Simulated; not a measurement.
# How long does r²SCAN take for C6H7FGe?

C6H7FGe (SMILES C#CC1=C[CH](F)[GeH2][CH2]1) has 15 atoms, and is taken here as neutral and with spin multiplicity 1. A run at the r²SCAN-D4/def2-SVP level (165 basis functions) took 3.0 s, on 4 threads of an Arm Neoverse V1. Every run below took under ten seconds.

Neighbour distances include: Ge–C 1.98 to 2.00 Å, C–F 1.40 Å, C–C 1.20 to 1.51 Å, Ge–H 1.50 Å. Single points, run with an electronic-structure code. Hardware for each run: 4 threads of an Arm Neoverse V1.

| Method | Basis | Energy (hartree) | Wall time | Notes |
| --- | --- | --- | --- | --- |
| r²SCAN-D4 | def2-SVP (165 functions) | −2408.89532 | 3.0 s | no search from other starts |
| HF | STO-3G (60 functions) | −2378.21436 | 0.36 s |  |

No ratio is drawn from the two times, since the runs differ in settings.

The r²SCAN-D4/def2-SVP run was launched with `dft run input.yaml --threads 4 --pin off --max-ram 7830MiB --events-out events.jsonl --progress --plain --runs-dir runs`.

Each time is the wall time of a single run on a shared host, where other jobs can slow it. The times of the program are those of a development build of December 2026. Unless noted, its times include a search for a lower state from other starts. The results hold for the settings shown, and need not be converged.
